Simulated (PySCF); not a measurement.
# Timings for C3H6OS: B97-D and WP04

C3H6OS (SMILES SC1CCO1) has 11 atoms, and is taken here as neutral and with spin multiplicity 1. An NMR calculation at the WP04/pcSseg-1 level (122 basis functions) took 6.9 s in PySCF, on 1 thread of an Arm Neoverse V2. Every run below took under ten seconds.

Neighbour distances include: C–S 1.83 Å, C–O 1.41 to 1.43 Å, C–C 1.53 Å, S–H 1.33 Å. NMR calculation, computed with PySCF 2.14.0 (with in-house routines). Settings: pcSseg-1 (122 functions); density fitting; continuum solvent, acetonitrile. WP04 took 6.9 s on 1 thread of an Arm Neoverse V2. Result: mean C shielding 105.5 ppm, mean H shielding 28.03 ppm, HOMO–LUMO gap 6.90 eV.

Another geometry was used too. Neighbour distances include: C–S 1.80 Å, C–O 1.43 Å, C–C 1.53 to 1.54 Å, S–H 1.33 Å. Single point, run with PySCF 2.14.0 (with in-house routines). Settings: 6-311G** (134 functions); density fitting; continuum solvent, dichloromethane. B97-D took 3.9 s on 1 thread of an Arm Neoverse V2. Result: energy −591.24007 hartree, HOMO–LUMO gap 5.45 eV, dipole 3.12 D.

Times are wall-clock times, each measured once on a host shared with other jobs, which makes it rough. The results hold for the settings shown, and need not be converged.
